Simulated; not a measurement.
CH5F2NOSi: results and run times by method

CH5F2NOSi (SMILES NC(F)(F)O[SiH3]) has 11 atoms, and is taken here as neutral and with spin multiplicity 1. A run at the CCSD(T)/def2-TZVPP level (267 basis functions) finished in 92 s, on 4 threads of an AMD EPYC 9R45 (Zen 5). Every run below took under five minutes.

Neighbour distances include: Si–O 1.67 Å, C–F 1.36 to 1.38 Å, C–O 1.35 Å, C–N 1.40 Å. Single points, run with an electronic-structure code. Each run used 4 threads of an AMD EPYC 9R45 (Zen 5).

Method     Basis                       Energy (hartree)  Correlation energy (hartree)  HOMO–LUMO gap (eV)  Dipole (D)  Wall time  Notes
PBE-D4     def2-TZVPP (267 functions)  −659.96293        –                             6.03                1.26        1.1 s      also forces
r²SCAN-D4  def2-TZVPP (267 functions)  −660.29972        –                             6.88                1.29        1.8 s      also forces
B3LYP-D4   def2-TZVPP (267 functions)  −660.52815        –                             8.05                1.27        2.0 s      also forces
PBE0-D4    def2-TZVPP (267 functions)  −659.99767        –                             8.55                –           1.4 s
ωB97X-V    def2-TZVPP (267 functions)  −660.33006        –                             13.11               –           3.2 s
B2PLYP     def2-TZVPP (267 functions)  −660.14228        –                             –                   –           2.5 s      10 frozen orbitals
MP2        def2-QZVPP (505 functions)  −659.48968        −1.32827                      –                   –           9.5 s      10 frozen orbitals
CCSD(T)    def2-TZVPP (267 functions)  −659.43400        −1.29832                      –                   –           92 s       10 frozen orbitals

On like hardware and at like settings, r²SCAN-D4/def2-TZVPP took about 1.5 times as long as PBE-D4/def2-TZVPP, and B3LYP-D4/def2-TZVPP about 1.8 times. No ratio to PBE-D4/def2-TZVPP is drawn for the other higher levels, since the runs differ in settings.

The CCSD(T)/def2-TZVPP run was launched with:
    dft run in.yaml --threads 4 --pin off --events-out ev --progress --plain --max-ram 10444MiB

Times are wall-clock times, each measured once on a shared host, where other jobs can slow it. The program was a development build of December 2026, and later builds may differ in speed. Unless noted, its times include a search for a lower state from other starts. Results belong to these settings; their convergence is not shown here.
